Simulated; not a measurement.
# How long does r²SCAN0 take for C2HBrClF?

C2HBrClF (SMILES FC=C(Cl)Br) has 6 atoms, and is taken here as neutral and with spin multiplicity 3, which need not be its ground state. A run at the r²SCAN0-D4/6-31G level (69 basis functions) finished in 4.6 s, on 4 threads of an Intel Xeon 6975P-C (Granite Rapids). Every run below took under ten seconds.

Neighbour distances include: C–Br 1.87 Å, C–Cl 1.71 Å, C–F 1.32 Å, C–C 1.33 Å. Single point, run with an electronic-structure code. Settings: aug-cc-pVDZ (141 functions); unrestricted. HF took 5.5 s on 4 threads of an Intel Xeon 6975P-C (Granite Rapids). Result: energy −3207.49719 hartree.

Another geometry was used too. Neighbour distances: C–Br 2.33 Å, C–Cl 2.14 Å, C–F 1.66 Å, C–C 1.66 Å. No bond of normal length joins C2BrClF and H, which come within 1.35 Å. The geometry need not be a minimum. Single point with forces, computed with an electronic-structure code. Settings: 6-31G (69 functions); unrestricted; density fitting. r²SCAN0-D4 took 4.6 s on 4 threads of an Intel Xeon 6975P-C (Granite Rapids). Result: energy −3210.08676 hartree, dipole 3.17 D.

The r²SCAN0-D4/6-31G run was launched with `dft run in.yaml --threads 4 --pin off --events-out ev --progress --plain --max-ram 10444MiB`.

Each time is the wall time of a single run on a shared host, where other jobs can slow it. The program was a development build of December 2026, and later builds may differ in speed. Unless noted, its times include a search for a lower state from other starts. Results belong to these settings; their convergence is not shown here.
